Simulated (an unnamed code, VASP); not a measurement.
# The cost of calculations on AgPbSBr

The system is a crystal of composition AgPbSBr. A run at the HSE06 level (8 atoms, 3×3×1 k mesh) took 16 min in VASP, with 1 MPI rank on an Intel Xeon.

Starting cell: 8 atoms, space group P4/nmm, edges of 4.190, 4.190 and 11.652 Å, angles of 90°, 25.58 Å³ per atom. Relaxation of cell and atoms, computed with the unnamed code. Further output: DOS, Bader charges, populations and fields on a grid. Settings: plane waves to 420 eV with PAW; a 6×6×4 k mesh; no spin polarisation; started from an earlier run; PBE. Result: relaxed volume 38.52 Å³/atom, no gap.

The cell is the same as at the start above. Single point with forces and stress, computed with VASP 6.6.1. Settings: plane waves to 400 eV with PAW (Ag, Br, Pb_d, S); a 3×3×1 k mesh; no spin polarisation. HSE06 took 16 min with 1 MPI rank on an Intel Xeon. Result: gap 0.80 eV, pressure 16.2 GPa, largest force 4.534 eV/Å.

The forces show that the atoms are well away from equilibrium. The time of HSE06 includes a first step with PBE, which took 21 s.

Each step of the HSE06 run was launched with `mpirun -np 1 vasp_std > vasp.out`.

Times are wall-clock times, each measured once on a shared host, where other jobs can slow it. The unnamed code was a development build of December 2026. Gaps are read on the k mesh, which can miss the band edges. The results hold for the settings shown, and need not be converged.
